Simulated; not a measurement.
# Timings for C3H8GeO: HF and r²SCAN

C3H8GeO (SMILES CC=C[O][GeH3]) has 13 atoms, and is taken here as neutral and with spin multiplicity 1. A run at the r²SCAN-D4/def2-SVP level (128 basis functions) finished in 2.0 s, on 2 threads of an Intel Xeon.

Neighbour distances include: Ge–O 1.75 Å, C–O 1.37 Å, C–C 1.32 to 1.50 Å, Ge–H 1.49 to 1.50 Å. Single points, computed with an electronic-structure code. Each one ran with 2 threads of an Intel Xeon.

| Method | Basis | Energy (hartree) | Wall time | Notes |
| --- | --- | --- | --- | --- |
| r²SCAN-D4 | def2-SVP (128 functions) | −2270.80636 | 2.0 s | no search from other starts |
| HF | STO-3G (46 functions) | −2242.45515 | 0.37 s |  |

No cost ratio is given, since the runs differ in settings.

The r²SCAN-D4/def2-SVP run was launched with `dft run input.yaml --threads 2 --pin off --max-ram 4350MiB --events-out events.jsonl --progress --plain --runs-dir runs`.

Each time is the wall time of a single run on a shared host, where other jobs can slow it. The program was a development build of December 2026, and later builds may differ in speed. Unless noted, its times include a search for a lower state from other starts. The results hold for the settings shown, and need not be converged.
